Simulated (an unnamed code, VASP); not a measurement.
Ca11CuO12 at 3 levels of theory: results, times and hardware

The system is a supercell of composition Ca11CuO12. A run at the HSE06 level (24 atoms, 1×1×1 shifted k mesh) needed 11 s in the unnamed code, on one NVIDIA H100 GPU and 4 threads of an AMD EPYC 7R13 (Zen 3).

Cell: 24 atoms, edges of 6.742, 6.742 and 10.114 Å, angles of 60°, 13.55 Å³ per atom. Single points with forces, populations and analysis of states, computed with the unnamed code. Settings: a 1×1×1 shifted k mesh; spin-polarised; symmetry off.

Method  Basis        Gap (eV)  Largest force (eV/Å)  Net moment (μB)  Wall time  Hardware
r²SCAN  PAW, 500 eV  1.12      0.146                 1.00             32 s       4 threads, AMD EPYC 7R13 (Zen 3)
HSE06   PAW, 420 eV  3.13      0.222                 1.00             11 s       1 × NVIDIA H100 + 4 threads, AMD EPYC 7R13 (Zen 3)

No ratio is drawn from the two times, since the runs differ in hardware and settings.

The cell is the same as above. Single point with forces, stress and populations, run with VASP 6.6.1. Settings: plane waves to 520 eV with PAW (Ca_sv, Cu, O); a 1×1×1 shifted k mesh; spin-polarised; symmetry off. PBEsol result: pressure −1.7 GPa, largest force 0.027 eV/Å, net moment 1.00 μB.

The HSE06 run was launched with:
    dft run in.yaml --threads 4 --pin off --max-ram 42750MiB --runs-dir r --events-out ev --progress --plain --backend cuda --devices 0, --max-vram 37GiB

Each time is the wall time of a single run on a host shared with other jobs, which makes it rough. Other jobs may have used the GPU too. The times of the unnamed code are those of a development build of December 2026. With spin, its times can include a search for a lower state. Gaps lie between the cell's highest filled and lowest empty level on the k mesh. The 1×1×1 mesh is coarse, and a denser one would cost more. Results belong to these settings; their convergence is not shown here.
